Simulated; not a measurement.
# The cost of calculations on C40H22O10

C40H22O10 (SMILES c1coc(-c2ccc(-c3ccc(-c4ccc(-c5ccc(-c6ccc(-c7ccc(-c8ccc(-c9ccc(-c%10ccco%10)o9)o8)o7)o6)o5)o4)o3)o2)c1) has 72 atoms, and is taken here as neutral and with spin multiplicity 1. A run at the PBE0-D4/def2-SVP level (810 basis functions) took 6.0 s, on one NVIDIA H100 GPU and 4 threads of an AMD EPYC 7R13 (Zen 3), building on an earlier run. Every run below took under a minute.

Neighbour distances: C–O 1.36 Å, C–C 1.37 to 1.43 Å, C–H 1.09 Å. Single points, computed with an electronic-structure code. Settings: def2-SVP (810 functions); no search from other starts; density fitting; started from an earlier run. Each one ran with one NVIDIA H100 GPU and 4 threads of an AMD EPYC 7R13 (Zen 3).
- PBE-D4 (also forces): 11 s; energy −2285.43648 hartree, HOMO–LUMO gap 1.58 eV, dipole 0.68 D
- r²SCAN-D4 (also forces): 15 s; energy −2286.75167 hartree, HOMO–LUMO gap 1.67 eV, dipole 0.80 D
- PBE0-D4: 6.0 s; energy −2285.48376 hartree, HOMO–LUMO gap 2.84 eV

No ratio to PBE-D4 is drawn for r²SCAN-D4 or PBE0-D4, because of different settings or a start from an earlier run.

The PBE0-D4 run was launched with `dft run in.yaml --threads 4 --pin off --events-out ev --progress --plain --max-ram 66560MiB --backend cuda --devices 0, --max-vram 37GiB`.

Each time is the wall time of a single run on a host shared with other jobs, which makes it rough. Other jobs may have used the GPU too. The times of the program are those of a development build of December 2026. The results hold for the settings shown, and need not be converged.
